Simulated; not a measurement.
C5HF3N2O: results and run times by method

C5HF3N2O (SMILES N#Cc1ncoc1C(F)(F)F) has 12 atoms, and is taken here as neutral and with spin multiplicity 1. A run at the CCSD(T)/def2-SVP level (159 basis functions) needed 2.9 min, on 2 threads of an Arm Neoverse V2. Every run below took under five minutes.

Neighbour distances include: C–F 1.34 to 1.35 Å, C–O 1.36 to 1.37 Å, C–N 1.17 to 1.39 Å, C–C 1.38 to 1.50 Å. Single points, computed with an electronic-structure code. Hardware for each run: 2 threads of an Arm Neoverse V2.

Method   Basis                       Energy (hartree)  Correlation energy (hartree)  Wall time  Notes
MP2      def2-TZVPP (355 functions)  −674.35082        −2.11848                      28 s       11 frozen orbitals
CCSD(T)  def2-SVP (159 functions)    −673.18486        −1.75886                      2.9 min    11 frozen orbitals

No ratio is drawn from the two times, since the runs differ in settings.

Another geometry was used too. Neighbour distances include: C–F 1.33 to 1.34 Å, C–O 1.34 to 1.35 Å, C–N 1.14 to 1.37 Å, C–C 1.38 to 1.50 Å. Single point, run with an electronic-structure code. Settings: def2-SVP (159 functions); no search from other starts. r²SCAN-D4 took 4.8 s on 2 threads of an Arm Neoverse V2. Result: energy −674.51744 hartree, HOMO–LUMO gap 4.70 eV.

The CCSD(T)/def2-SVP run was launched with:
    dft run input.yaml --threads 2 --pin off --max-ram 5220MiB --events-out events.jsonl --progress --plain --runs-dir runs

Each time is the wall time of a single run on a shared host, where other jobs can slow it. The times of the program are those of a development build of December 2026. Unless noted, its times include a search for a lower state from other starts. The results hold for the settings shown, and need not be converged.
